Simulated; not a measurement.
The cost of calculations on BSiNH3F

BSiNH3F has 7 atoms, and is taken here with a charge of +1 and with spin multiplicity 2. A run at the r²SCAN-D4/def2-SVP level (75 basis functions) took 1.8 s, on 1 thread of an Intel Xeon 6975P-C (Granite Rapids).

Neighbour distances include: Si–F 1.60 Å, B–Si 2.01 Å, B–N 1.35 Å, N–H 1.01 Å. Single points, computed with an electronic-structure code. Settings: unrestricted. Each one ran with 1 thread of an Intel Xeon 6975P-C (Granite Rapids).

Method     Basis                    Energy (hartree)  Wall time  Notes
r²SCAN-D4  def2-SVP (75 functions)  −470.12897        1.8 s      no search from other starts
HF         STO-3G (27 functions)    −463.33414        0.16 s

No cost ratio is given, since the runs differ in settings.

The r²SCAN-D4/def2-SVP run was launched with:
    dft run input.yaml --threads 1 --pin off --max-ram 2610MiB --events-out events.jsonl --progress --plain --runs-dir runs

Each time is the wall time of a single run on a host shared with other jobs, which makes it rough. The times of the program are those of a development build of December 2026. Unless noted, its times include a search for a lower state from other starts. The results hold for the settings shown, and need not be converged.
